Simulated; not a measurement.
# The cost of calculations on LuYO

The system is a crystal of composition LuYO. A run at the r²SCAN level (6 atoms, 12×12×4 k mesh) needed 52 s, on 1 thread of an Intel Xeon at 2.7 GHz. Every run below took under five minutes.

Cell: 6 atoms, space group P-3m1, edges of 3.689, 3.689 and 11.857 Å, angles of 90°, 90° and 120°, 23.29 Å³ per atom. Single points with forces and stress, run with an electronic-structure code. Settings: a 12×12×4 k mesh; no spin polarisation. Each run used 1 thread of an Intel Xeon at 2.7 GHz.
- PBE (plane waves to 420 eV with PAW; also bands on a path, DOS, Bader charges and populations): 2.4 min; no gap, pressure 0.0 GPa, largest force 0.007 eV/Å
- r²SCAN (plane waves to 500 eV with PAW): 52 s; no gap, pressure −0.7 GPa, largest force 0.125 eV/Å

No cost ratio is given, since the runs differ in settings.

The r²SCAN run was launched with `dft run input.yaml --threads 1 --pin off --max-ram 2560MiB --backend cpu --events-out ev --progress --plain --runs-dir out`.

Each time is the wall time of a single run on a host shared with other jobs, which makes it rough. The times of the program are those of a development build of December 2026. The results hold for the settings shown, and need not be converged.
